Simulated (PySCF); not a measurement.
# C3H8OSeSi at 2 levels of theory: results, times and hardware

C3H8OSeSi (SMILES CC(=O)C[SiH2][SeH]) has 14 atoms, and is taken here as neutral and with spin multiplicity 1. An NMR calculation at the PBE0/pcSseg-1 level (173 basis functions) needed 22 s in PySCF, on 1 thread of an Arm Neoverse V1. Every run below took under a minute.

Neighbour distances include: Si–Se 2.26 Å, Si–C 1.92 Å, C–O 1.21 Å, C–C 1.49 to 1.50 Å. NMR calculations, computed with PySCF 2.14.0 (with in-house routines). Settings: density fitting. Each run used 1 thread of an Arm Neoverse V1.

| Method | Basis | Mean C shielding (ppm) | Mean H shielding (ppm) | HOMO–LUMO gap (eV) | Wall time | Notes |
| --- | --- | --- | --- | --- | --- | --- |
| B97-D | def2-SVP (146 functions) | 106.7 | 29.38 | 3.78 | 23 s |  |
| PBE0 | pcSseg-1 (173 functions) | 91.4 | 28.81 | 6.29 | 22 s | continuum solvent, acetone |

No ratio is drawn from the two times, since the runs differ in settings.

Times are wall-clock times, each measured once on a shared host, where other jobs can slow it. The results hold for the settings shown, and need not be converged.
